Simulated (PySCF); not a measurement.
# What PBE and PBE0 cost for C7H10O

C7H10O (SMILES C=CC=CCC(C)=O) has 18 atoms, and is taken here as neutral and with spin multiplicity 1. An NMR calculation at the PBE0/pcSseg-1 level (186 basis functions) finished in 28 s in PySCF, on 1 thread of an Intel Xeon at 2.6 GHz. Every run below took under a minute.

Neighbour distances: C–O 1.20 Å, C–C 1.33 to 1.52 Å, C–H 1.08 to 1.09 Å. NMR calculations with field gradients, run with PySCF 2.14.0 (with in-house routines). Settings: density fitting. Each run used 1 thread of an Intel Xeon at 2.6 GHz.
- PBE (MINI, 50 functions; also a triplet excitation): 11 s; mean C shielding 125.2 ppm, mean H shielding 25.87 ppm, HOMO–LUMO gap 2.98 eV
- PBE0 (pcSseg-1, 186 functions): 28 s; mean C shielding 66.3 ppm, mean H shielding 27.45 ppm, HOMO–LUMO gap 5.49 eV

No ratio is drawn from the two times, since the runs differ in settings.

Times are wall-clock times, each measured once on a shared host, where other jobs can slow it. The results hold for the settings shown, and need not be converged.
